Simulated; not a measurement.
# The cost of calculations on SnSi2H4

SnSi2H4 (SMILES [SiH]1=[SnH][SiH2]1) has 7 atoms, and is taken here as neutral and with spin multiplicity 1. A run at the r²SCAN-D4/def2-SVP level (82 basis functions) needed 4.2 s, on 1 thread of an Arm Neoverse N1. Every run below took under ten seconds.

Neighbour distances: Sn–Si 2.57 to 2.67 Å, Si–Si 2.34 Å, Sn–H 1.82 Å, Si–H 1.47 to 1.48 Å. Single points, run with an electronic-structure code. Each run used 1 thread of an Arm Neoverse N1.

| Method | Basis | Energy (hartree) | HOMO–LUMO gap (eV) | Wall time | Notes |
| --- | --- | --- | --- | --- | --- |
| r²SCAN-D4 | def2-SVP (82 functions) | −795.43993 | 1.20 | 4.2 s | no search from other starts; core potential |
| HF | STO-3G (49 functions) | −6536.68510 | – | 1.2 s |  |

No ratio is drawn from the two times, since the runs differ in settings.

The r²SCAN-D4/def2-SVP run was launched with `dft run input.yaml --threads 1 --pin off --max-ram 2610MiB --events-out events.jsonl --progress --plain --runs-dir runs`.

Times are wall-clock times, each measured once on a host shared with other jobs, which makes it rough. The program was a development build of December 2026, and later builds may differ in speed. Unless noted, its times include a search for a lower state from other starts. The results hold for the settings shown, and need not be converged.
